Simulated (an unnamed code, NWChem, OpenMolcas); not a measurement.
How long does CCSD(T) take for SnSiH6?

SnSiH6 has 8 atoms, and is taken here with a charge of +1 and with spin multiplicity 2. A run at the CCSD(T)/def2-SVPD level (104 basis functions) needed 1.7 min in the unnamed code, on 1 thread of an Intel Xeon Platinum 8259CL (Cascade Lake).

Neighbour distances: Sn–Si 2.56 Å, Sn–H 1.71 Å, Si–H 1.49 Å. Single points, run with the unnamed code. Settings: def2-SVPD (104 functions); unrestricted; core potential. Each run used 1 thread of an Intel Xeon Platinum 8259CL (Cascade Lake).

Method   Energy (hartree)  Correlation energy (hartree)  Wall time  Notes
PBE      −506.73417        –                             17 s
SVWN5    −505.34431        –                             11 s
r²SCAN   −506.95245        –                             30 s
HF       −505.30595        –                             7.8 s
B3LYP    −507.00196        –                             22 s
PBE0     −506.77865        –                             21 s
ωB97M-V  −506.79983        –                             2.0 min
B2PLYP   −506.48668        –                             23 s       9 frozen orbitals
MP2      −505.52429        −0.21834                      8.4 s      9 frozen orbitals
CCSD(T)  −505.58344        −0.27749                      1.7 min    9 frozen orbitals

No ratio to PBE is drawn for the higher levels, because of different settings or searches for a lower state. MP2 gives 79 % of the correlation energy of CCSD(T).

The geometry is the same as above. Single points, run with OpenMolcas 26.06. Settings: def2-SVPD (104 functions); unrestricted; core potential. Hardware for each run: 1 thread of an AMD EPYC 7R43 (Zen 3).

Method  Energy (hartree)
PBE     −506.73417
r²SCAN  −506.95240
HF      −505.30595
PBE0    −506.77865

The geometry is the same as above. Single points, computed with NWChem 7.3.0. Settings: def2-SVPD (104 functions); unrestricted; core potential. Hardware for each run: 1 thread of an Intel Xeon Platinum 8488C (Sapphire Rapids).

Method  Energy (hartree)  Correlation energy (hartree)  Notes
PBE     −506.73417        –
HF      −505.30595        –
PBE0    −506.77865        –
MP2     −505.52429        −0.21834                      9 frozen orbitals

The CCSD(T) run was launched with:
    dft run input.yaml --threads 1 --pin off --max-ram 3480MiB --events-out events.jsonl --progress --plain --runs-dir runs

Times are wall-clock times, each measured once on a shared host, where other jobs can slow it. The times of the unnamed code are those of a development build of December 2026. Unless noted, its times include a search for a lower state from other starts. The results hold for the settings shown, and need not be converged.
